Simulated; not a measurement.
# Timings for C2HFGaO: HF and r²SCAN

C2HFGaO (SMILES F[CH][C][O][Ga]) has 6 atoms, and is taken here as neutral and with spin multiplicity 2. A run at the r²SCAN-D4/def2-SVP level (93 basis functions) took 3.6 s, on 2 threads of an Arm Neoverse V1.

Neighbour distances include: Ga–O 1.97 Å, C–F 1.52 Å, C–O 1.27 Å, C–C 1.29 Å. Single points, computed with an electronic-structure code. Settings: unrestricted. Each one ran with 2 threads of an Arm Neoverse V1.
- r²SCAN-D4 (def2-SVP, 93 functions; no search from other starts): 3.6 s; energy −2176.09123 hartree
- HF (STO-3G, 39 functions): 4.8 s; energy −2148.13909 hartree

No cost ratio is given, since the runs differ in settings. ⟨S²⟩ of the unrestricted determinant reaches 1.94, against 0.75 for a pure spin state.

The r²SCAN-D4/def2-SVP run was launched with `dft run input.yaml --threads 2 --pin off --max-ram 4350MiB --events-out events.jsonl --progress --plain --runs-dir runs`.

Each time is the wall time of a single run on a host shared with other jobs, which makes it rough. The times of the program are those of a development build of December 2026. Unless noted, its times include a search for a lower state from other starts. The results hold for the settings shown, and need not be converged.
